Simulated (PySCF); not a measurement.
# The cost of calculations on La3

La3 has 3 atoms, and is taken here with a charge of −1 and with spin multiplicity 3, which need not be its ground state. A run at the PBE0 level (96 basis functions) finished in 7.4 s in PySCF, on 2 threads of an Arm Neoverse V1, building on an earlier run. Every run below took under a minute.

Neighbour distances: La–La 3.06 Å. Single points with forces, computed with PySCF 2.14.0. Settings: La def2-SVP with ECP46 (96 functions); unrestricted; density fitting; started from an earlier run. Each run used 2 threads of an Arm Neoverse V1.

| Method | Energy (hartree) | Wall time |
| --- | --- | --- |
| PBE | −94.65641 | 49 s |
| PBE0 | −94.56507 | 7.4 s |
| TPSSh | −94.57430 | 14 s |
| ωB97X | −94.50756 | 13 s |

No ratio to PBE is drawn for PBE0, TPSSh or ωB97X, because of a start from an earlier run. The highest filled level lies above zero in at least one run, where the extra charge is then held only by the finite basis. ⟨S²⟩ of the unrestricted determinant reaches 2.81, against 2.00 for a pure spin state.

The PBE0 run was launched with `OMP_NUM_THREADS=2 python run.py`.

Each time is the wall time of a single run on a host shared with other jobs, which makes it rough. Results belong to these settings; their convergence is not shown here.
